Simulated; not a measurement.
# Timings for Sn4H8: PBE, MP2 and more

Sn4H8 has 12 atoms, and is taken here as neutral and with spin multiplicity 3, which need not be its ground state. A run at the MP2/def2-TZVP level (248 basis functions) finished in 17 s, on 4 threads of an Arm Neoverse V1, building on an earlier run.

Neighbour distances: Sn–Sn 2.81 to 2.84 Å, Sn–H 1.73 to 1.77 Å. Single points, computed with an electronic-structure code. Settings: unrestricted; no search from other starts. Hardware for each run: 4 threads of an Arm Neoverse V1.
- PBE-D4 (def2-TZVP, 248 functions; core potential; started from an earlier run): 7.5 s; energy −861.93946 hartree
- r²SCAN-D4 (def2-TZVP, 248 functions; core potential; started from an earlier run): 17 s; energy −862.28145 hartree
- HF (STO-3G, 116 functions): 5.5 s; energy −23857.90750 hartree
- LC-ωPBE (def2-TZVP, 248 functions; core potential; started from an earlier run): 11 s; energy −862.09284 hartree
- PBE0-D4 (def2-TZVP, 248 functions; core potential; started from an earlier run): 20 s; energy −861.98687 hartree
- MP2 (def2-TZVP, 248 functions; 16 frozen orbitals; core potential; started from an earlier run): 17 s; energy −859.28710 hartree, correlation energy −1.26206 hartree

No ratio to PBE-D4/def2-TZVP is drawn for the higher levels, because of a start from an earlier run.

The MP2/def2-TZVP run was launched with `dft run in.yaml --threads 4 --pin off --events-out ev --progress --plain --max-ram 4787MiB`.

Times are wall-clock times, each measured once on a host shared with other jobs, which makes it rough. The times of the program are those of a development build of December 2026. Results belong to these settings; their convergence is not shown here.
